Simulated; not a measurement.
# Timings for Mo32N: PBE and r²SCAN

The system is a supercell of composition Mo32N. A run at the r²SCAN level (33 atoms, 2×2×2 k mesh) finished in 26 s, on 8 threads of an Arm Neoverse V2. Every run below took under five minutes.

Cell: 33 atoms, edges of 8.942 Å, angles of 60°, 15.32 Å³ per atom. Single points with forces, run with an electronic-structure code. Settings: no spin polarisation. Hardware for each run: 8 threads of an Arm Neoverse V2.
- PBE (plane waves to 420 eV with PAW (an earlier set); 4×4×4 mesh): 1.9 min; no gap, largest force 0.158 eV/Å
- r²SCAN (plane waves to 500 eV with PAW (an earlier set); 2×2×2 mesh): 26 s; no gap, largest force 0.052 eV/Å

No cost ratio is given, since the runs differ in settings.

The r²SCAN run was launched with `dft run input.yaml --threads 8 --pin off --max-ram 18841MiB --backend cpu --events-out ev --progress --plain --runs-dir out`.

Each time is the wall time of a single run on a host shared with other jobs, which makes it rough. The times of the program are those of a development build of December 2026. The results hold for the settings shown, and need not be converged.
